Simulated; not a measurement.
# How long does HSE06 take for K8Ta7CuO24?

The system is a supercell of composition K8Ta7CuO24 with a charge of −2 per cell. A run at the HSE06 level (40 atoms, 1×1×1 shifted k mesh) took 55 s, on one NVIDIA H100 GPU and 2 threads of an AMD EPYC 7R13 (Zen 3).

Cell: 40 atoms, edges of 7.971 Å, angles of 90°, 12.66 Å³ per atom. Single point with forces, populations and analysis of states, run with an electronic-structure code. Settings: plane waves to 420 eV with PAW; a 1×1×1 shifted k mesh; no spin polarisation; symmetry off. HSE06 took 55 s on one NVIDIA H100 GPU and 2 threads of an AMD EPYC 7R13 (Zen 3). Result: gap 1.63 eV, largest force 0.174 eV/Å.

Starting cell: 40 atoms, edges of 7.971 Å, angles of 90°, 12.66 Å³ per atom. Its atoms' positions may differ from those above. Relaxation of the atoms, run with an electronic-structure code. Further output: populations. Settings: plane waves to 420 eV with PAW; a 1×1×1 shifted k mesh; no spin polarisation; symmetry off. PBEsol took 70 s on one NVIDIA H100 GPU and 2 threads of an AMD EPYC 7R13 (Zen 3). Result: no gap.

The HSE06 run was launched with `dft run in.yaml --threads 2 --pin off --max-ram 20900MiB --runs-dir r --events-out ev --progress --plain --backend cuda --devices 0, --max-vram 18GiB`.

Each time is the wall time of a single run on a shared host, where other jobs can slow it. Other jobs may have used the GPU too. The program was a development build of December 2026, and later builds may differ in speed. Gaps lie between the cell's highest filled and lowest empty level on the k mesh. The 1×1×1 mesh is coarse, and a denser one would cost more. Results belong to these settings; their convergence is not shown here.
